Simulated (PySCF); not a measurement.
# Timings for C3H4FPSSi: OPBE and PBE0

C3H4FPSSi (SMILES Fc1csc([SiH3])p1) has 11 atoms, and is taken here as neutral and with spin multiplicity 1. An NMR calculation at the PBE0/pcSseg-1 level (160 basis functions) finished in 14 s in PySCF, on 1 thread of an Intel Xeon 6975P-C (Granite Rapids). Every run below took under a minute.

Neighbour distances include: C–S 1.71 to 1.73 Å, C–P 1.72 to 1.78 Å, Si–C 1.89 Å, C–F 1.35 Å. NMR calculations, run with PySCF 2.14.0 (with in-house routines). Settings: density fitting. Each one ran with 1 thread of an Intel Xeon 6975P-C (Granite Rapids).

| Method | Basis | Mean C shielding (ppm) | Mean H shielding (ppm) | HOMO–LUMO gap (eV) | Wall time | Notes |
| --- | --- | --- | --- | --- | --- | --- |
| OPBE | 6-31++G** (162 functions) | 48.7 | 26.01 | 3.76 | 11 s | continuum solvent, dichloromethane |
| PBE0 | pcSseg-1 (160 functions) | 17.3 | 26.11 | 5.42 | 14 s | also field gradients |

No cost ratio is given, since the runs differ in settings.

Each time is the wall time of a single run on a host shared with other jobs, which makes it rough. The results hold for the settings shown, and need not be converged.
